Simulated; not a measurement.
# The cost of calculations on Mg3Br4

Mg3Br4 has 7 atoms, and is taken here with a charge of +1 and with spin multiplicity 2. A run at the RPA@PBE/def2-SVP level (182 basis functions) needed 4.9 s, on 4 threads of an AMD EPYC 9R45 (Zen 5), building on an earlier run. Every run below took under ten seconds.

Neighbour distances: Mg–Br 2.53 to 2.72 Å, Mg–Mg 3.50 Å. Single points, computed with an electronic-structure code. Settings: unrestricted. Each one ran with 4 threads of an AMD EPYC 9R45 (Zen 5).

| Method | Basis | Energy (hartree) | Correlation energy (hartree) | Wall time | Notes |
| --- | --- | --- | --- | --- | --- |
| PBE | STO-3G (99 functions) | −10873.14753 | – | 2.5 s | scalar-relativistic; also forces |
| r²SCAN-D4 | def2-SVP (182 functions) | −10895.43118 | – | 6.0 s | no search from other starts; started from an earlier run |
| HSE06-D4 | def2-SVP (182 functions) | −10894.03181 | – | 4.8 s | no search from other starts; started from an earlier run |
| PBE0-D4 | def2-SVP (182 functions) | −10894.02852 | – | 4.9 s | no search from other starts; started from an earlier run |
| B2PLYP | def2-SVP (182 functions) | −10893.59136 | – | 7.0 s | 39 frozen orbitals; no search from other starts; started from an earlier run |
| MP2 | def2-SVP (182 functions) | −10888.19379 | −1.02235 | 4.2 s | 39 frozen orbitals; no search from other starts; started from an earlier run |
| RPA@PBE | def2-SVP (182 functions) | −10888.60511 | −1.50153 | 4.9 s | 39 frozen orbitals; no search from other starts; started from an earlier run |

No ratio to PBE/STO-3G is drawn for the higher levels, since the runs differ in settings.

The RPA@PBE/def2-SVP run was launched with `dft run in.yaml --threads 4 --pin off --events-out ev --progress --plain --max-ram 4787MiB`.

Times are wall-clock times, each measured once on a host shared with other jobs, which makes it rough. The program was a development build of December 2026, and later builds may differ in speed. Unless noted, its times include a search for a lower state from other starts. Results belong to these settings; their convergence is not shown here.
